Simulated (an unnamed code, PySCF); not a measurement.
C3H7PSi: results and run times by method

C3H7PSi (SMILES CC#C[SiH2]P) has 12 atoms, and is taken here as neutral and with spin multiplicity 1. A run at the MP2/def2-TZVPP level (275 basis functions) finished in 9.9 s in the unnamed code, on 2 threads of an Intel Xeon Platinum 8488C (Sapphire Rapids).

Neighbour distances include: Si–P 2.27 Å, Si–C 1.82 Å, C–C 1.22 to 1.45 Å, P–H 1.43 Å. NMR calculations, run with PySCF 2.14.0 (with in-house routines). Settings: pcSseg-2 (292 functions); density fitting. Each one ran with 1 thread of an Arm Neoverse N1.

Method  Mean C shielding (ppm)  Mean H shielding (ppm)  HOMO–LUMO gap (eV)
BP86    110.7                   28.51                   5.05
PBE     110.6                   28.44                   5.03
B3LYP   110.5                   28.74                   6.58
PBE0    114.3                   28.58                   6.98
WP04    106.0                   29.21                   6.22

At the same numerical settings on the same kind of machine, PBE0 took about as long as PBE.

Another geometry was used too. Neighbour distances include: Si–P 2.29 Å, Si–C 1.83 Å, C–C 1.22 to 1.46 Å, P–H 1.43 Å. Single points, computed with the unnamed code. Each one ran with 2 threads of an Intel Xeon Platinum 8488C (Sapphire Rapids).

Method   Basis                       Energy (hartree)  Correlation energy (hartree)  Wall time  Notes
MP2      def2-TZVPP (275 functions)  −748.12972        −0.75397                      9.9 s      13 frozen orbitals
CCSD(T)  def2-SVP (113 functions)    −747.72270        −0.69791                      11 s       13 frozen orbitals

No ratio is drawn from the two times, since the runs differ in settings.

Another geometry was used too. Neighbour distances include: Si–P 2.25 Å, Si–C 1.85 Å, C–C 1.21 to 1.44 Å, P–H 1.38 Å. Single point, computed with the unnamed code. Settings: def2-SVP (113 functions); no search from other starts. r²SCAN-D4 took 2.5 s on 2 threads of an Intel Xeon Platinum 8488C (Sapphire Rapids). Result: energy −748.91097 hartree.

The MP2/def2-TZVPP run was launched with:
    dft run input.yaml --threads 2 --pin off --max-ram 4350MiB --events-out events.jsonl --progress --plain --runs-dir runs

Times are wall-clock times, each measured once on a host shared with other jobs, which makes it rough. The unnamed code was a development build of December 2026, and later builds may differ in speed. Unless noted, its times include a search for a lower state from other starts. Results belong to these settings; their convergence is not shown here.
